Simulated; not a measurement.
# What PBE and CCSDT(Q) cost for Al2P

Al2P has 3 atoms, and is taken here as neutral and with spin multiplicity 2. A run at the CCSDT(Q)/cc-pVDZ level (54 basis functions) took 93 s, on 1 thread of an Arm Neoverse V1.

Neighbour distances: Al–P 2.20 Å. Single points, run with an electronic-structure code.

| Method | Basis | Energy (hartree) | Correlation energy (hartree) | Wall time | Hardware | Notes |
| --- | --- | --- | --- | --- | --- | --- |
| BLYP | cc-pVTZ (102 functions) | −826.21388 | – | 9.5 s | 1 × NVIDIA H100 + 2 threads, AMD EPYC 7R13 (Zen 3) | unrestricted |
| PBE | cc-pVTZ (102 functions) | −825.77508 | – | 13 s | 1 × NVIDIA H100 + 2 threads, AMD EPYC 7R13 (Zen 3) | unrestricted |
| r²SCAN | cc-pVTZ (102 functions) | −826.11488 | – | 15 s | 1 × NVIDIA H100 + 2 threads, AMD EPYC 7R13 (Zen 3) | unrestricted |
| HF | cc-pVTZ (102 functions) | −824.56403 | – | 18 s | 1 thread, AMD EPYC 7R13 (Zen 3) | unrestricted |
| B3LYP | cc-pVTZ (102 functions) | −826.25305 | – | 14 s | 1 × NVIDIA H100 + 2 threads, AMD EPYC 7R13 (Zen 3) | unrestricted |
| PBE0 | cc-pVTZ (102 functions) | −825.83841 | – | 14 s | 1 × NVIDIA H100 + 2 threads, AMD EPYC 7R13 (Zen 3) | unrestricted |
| ωB97M-V | cc-pVTZ (102 functions) | −826.14252 | – | 19 s | 1 × NVIDIA H100 + 2 threads, AMD EPYC 7R13 (Zen 3) | unrestricted |
| B2PLYP | cc-pVTZ (102 functions) | −825.84195 | – | 17 s | 1 × NVIDIA H100 + 2 threads, AMD EPYC 7R13 (Zen 3) | 15 frozen orbitals; unrestricted |
| RPA@PBE | cc-pVTZ (102 functions) | −825.00429 | −0.48085 | 12 s | 1 × NVIDIA H100 + 2 threads, AMD EPYC 7R13 (Zen 3) | 15 frozen orbitals; unrestricted |
| CCSD(T) | STO-3G (27 functions) | −814.88628 | −0.09704 | 0.57 s | 1 thread, Arm Neoverse V1 | 15 frozen orbitals; restricted open-shell; no search from other starts; also forces |

No ratio to PBE/cc-pVTZ is drawn for the higher levels, because of different hardware or settings or searches for a lower state. ⟨S²⟩ of the unrestricted determinant reaches 1.12, against 0.75 for a pure spin state. A busy host probably lengthened several of these runs.

Another geometry was used too. Neighbour distances: Al–P 2.21 to 2.24 Å. The geometry need not be a minimum. Single points, run with an electronic-structure code. Settings: cc-pVDZ (54 functions). Hardware for each run: 1 thread of an Arm Neoverse V1.

| Method | Energy (hartree) | Correlation energy (hartree) | Wall time | Notes |
| --- | --- | --- | --- | --- |
| PBE | −825.74637 | – | 7.0 s | unrestricted |
| CCSDT(Q) | −824.78673 | −0.26635 | 93 s | 15 frozen orbitals; restricted open-shell |

No ratio is drawn from the two times, since the runs differ in settings. Some correlated runs don't start from the lowest Hartree–Fock determinant. The T1 diagnostic reaches 0.081, so coupled cluster is less dependable here than usual.

The CCSDT(Q)/cc-pVDZ run was launched with `dft run in.yaml --threads 1 --pin off --events-out ev --progress --plain --max-ram 2393MiB`.

Each time is the wall time of a single run on a shared host, where other jobs can slow it. Other jobs may have used the GPU too. The program was a development build of December 2026, and later builds may differ in speed. Unless noted, its times include a search for a lower state from other starts. The results hold for the settings shown, and need not be converged.
